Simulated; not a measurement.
# How long does CCSD(T) take for C4H14OSiZn?

C4H14OSiZn has 21 atoms, and is taken here as neutral and with spin multiplicity 1. A run at the CCSD(T)/def2-SVP level (170 basis functions) finished in 2.6 s, on one NVIDIA H100 GPU and 4 threads of an AMD EPYC 7R13 (Zen 3). Every run below took under a minute.

Neighbour distances include: Zn–O 2.04 Å, Zn–C 1.96 to 2.17 Å, Si–O 1.66 Å, C–C 1.53 Å. Single points, run with an electronic-structure code. Each run used one NVIDIA H100 GPU and 4 threads of an AMD EPYC 7R13 (Zen 3).

| Method | Basis | Energy (hartree) | Wall time |
| --- | --- | --- | --- |
| PBE-QIDH | def2-TZVPP | −2304.04148 | 4.6 s |
| MP2 | def2-TZVPP | −2302.92205 | 2.7 s |
| CCSD(T) | def2-SVP (170 functions) | −2301.99083 | 2.6 s |

No ratio to PBE-QIDH/def2-TZVPP is drawn for MP2/def2-TZVPP or CCSD(T)/def2-SVP, because of different settings or a GPU on a shared host.

Neighbour distances include: Zn–O 2.04 Å, Zn–C 1.96 to 2.17 Å, Si–O 1.66 Å, C–C 1.53 Å. The geometry comes from a search for a transition state. Single points with forces, run with an electronic-structure code. Settings: def2-TZVPP. Hardware for each run: 8 threads of an Intel Xeon 6975P-C (Granite Rapids).

| Method | Energy (hartree) | Dipole (D) | Wall time |
| --- | --- | --- | --- |
| PBE-D4 | −2304.33740 | 1.36 | 5.7 s |
| r²SCAN-D4 | −2304.88366 | 1.36 | 8.1 s |
| PBE0-D4 | −2304.41382 | 1.34 | 11 s |

With matching settings and hardware, r²SCAN-D4 took about 1.4 times as long as PBE-D4, and PBE0-D4 about 1.9 times.

The PBE0-D4/def2-TZVPP run was launched with `dft run input.yaml --threads 8 --pin off --max-ram 18432MiB --backend cpu --events-out ev --progress --plain --runs-dir out`.

Each time is the wall time of a single run on a host shared with other jobs, which makes it rough. Other jobs may have used the GPU too. The program was a development build of December 2026, and later builds may differ in speed. Unless noted, its times include a search for a lower state from other starts. The results hold for the settings shown, and need not be converged.
